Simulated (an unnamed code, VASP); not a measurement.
# Timings for Cs2KYBr6: PBE and r²SCAN

The system is a crystal of composition Cs2KYBr6. A relaxation of cell and atoms at the r²SCAN level (10 atoms, 4×4×4 k mesh) finished in 31 min in VASP, with 2 MPI ranks on an Intel Xeon 6975P-C (Granite Rapids).

Starting cell: 10 atoms, space group Fm-3m, edges of 8.104 Å, angles of 60°, 37.64 Å³ per atom. Relaxation of cell and atoms, computed with VASP 6.6.1. Settings: plane waves to 600 eV with PAW (Br, Cs_sv, K_sv, Y_sv); a 4×4×4 k mesh; no spin polarisation. r²SCAN took 31 min with 2 MPI ranks on an Intel Xeon 6975P-C (Granite Rapids). Result: relaxed volume 40.74 Å³/atom, gap 4.88 eV.

The time of r²SCAN includes a first step with PBE, which took 93 s. A busy host probably lengthened the run of r²SCAN.

Another cell: 10 atoms, space group Fm-3m, edges of 8.099 Å, angles of 60°, 37.56 Å³ per atom. Single point with forces and stress, computed with the unnamed code. Settings: plane waves to 420 eV with PAW; a 3×3×3 k mesh; no spin polarisation; PBE. Result: gap 4.19 eV, pressure 1.6 GPa, largest force 0.643 eV/Å.

The forces show that the atoms are well away from equilibrium.

Each step of the r²SCAN run was launched with `mpirun -np 2 vasp_std > vasp.out`.

Each time is the wall time of a single run on a host shared with other jobs, which makes it rough. The unnamed code was a development build of December 2026. Gaps are read on the k mesh, which can miss the band edges. Results belong to these settings; their convergence is not shown here.
